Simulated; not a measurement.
# Ag2Cl2 at 3 levels of theory: results, times and hardware

Ag2Cl2 has 4 atoms, and is taken here with a charge of −1 and with spin multiplicity 2. A run at the PBE0-D4/def2-TZVPD level (172 basis functions) needed 9.5 s, on 4 threads of an Arm Neoverse V1, building on an earlier run. Every run below took under a minute.

Neighbour distances: Ag–Ag 2.82 Å, Ag–Cl 2.52 Å. Single points, computed with an electronic-structure code. Settings: def2-TZVPD (172 functions); unrestricted; no search from other starts; core potential; started from an earlier run. Hardware for each run: 4 threads of an Arm Neoverse V1.

| Method | Energy (hartree) | Wall time |
| --- | --- | --- |
| PBE-D4 | −1214.23736 | 5.5 s |
| r²SCAN-D4 | −1214.62316 | 13 s |
| PBE0-D4 | −1214.26680 | 9.5 s |

No ratio to PBE-D4 is drawn for r²SCAN-D4 or PBE0-D4, because of a start from an earlier run. The highest filled level lies above zero in at least one run, where the extra charge is then held only by the finite basis.

The PBE0-D4 run was launched with `dft run in.yaml --threads 4 --pin off --events-out ev --progress --plain --max-ram 3916MiB`.

Times are wall-clock times, each measured once on a host shared with other jobs, which makes it rough. The times of the program are those of a development build of December 2026. The results hold for the settings shown, and need not be converged.
